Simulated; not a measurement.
# C5H4N2Se: results and run times by method

C5H4N2Se (SMILES Cc1[se]ncc1C#N) has 12 atoms, and is taken here as neutral and with spin multiplicity 1. A run at the CCSD(T)/def2-SVP level (150 basis functions) needed 54 s, on 4 threads of an Arm Neoverse V1. Every run below took under a minute.

Neighbour distances include: N–Se 1.83 Å, C–Se 1.87 Å, C–N 1.16 to 1.30 Å, C–C 1.39 to 1.50 Å. Single points, run with an electronic-structure code. Each run used 4 threads of an Arm Neoverse V1.
- MP2 (def2-TZVPP, 321 functions; 16 frozen orbitals): 13 s; energy −2701.93174 hartree, correlation energy −1.44927 hartree
- CCSD(T) (def2-SVP, 150 functions; 16 frozen orbitals): 54 s; energy −2701.12309 hartree, correlation energy −1.28431 hartree

No cost ratio is given, since the runs differ in settings.

Another geometry was used too. Neighbour distances include: N–Se 1.78 Å, C–Se 1.86 Å, C–N 1.15 to 1.30 Å, C–C 1.38 to 1.49 Å. Single point, run with an electronic-structure code. Settings: def2-SVP (150 functions); no search from other starts. r²SCAN-D4 took 2.4 s on 4 threads of an Arm Neoverse V1. Result: energy −2703.26719 hartree.

The CCSD(T)/def2-SVP run was launched with `dft run input.yaml --threads 4 --pin off --max-ram 7830MiB --events-out events.jsonl --progress --plain --runs-dir runs`.

Times are wall-clock times, each measured once on a host shared with other jobs, which makes it rough. The program was a development build of December 2026, and later builds may differ in speed. Unless noted, its times include a search for a lower state from other starts. The results hold for the settings shown, and need not be converged.
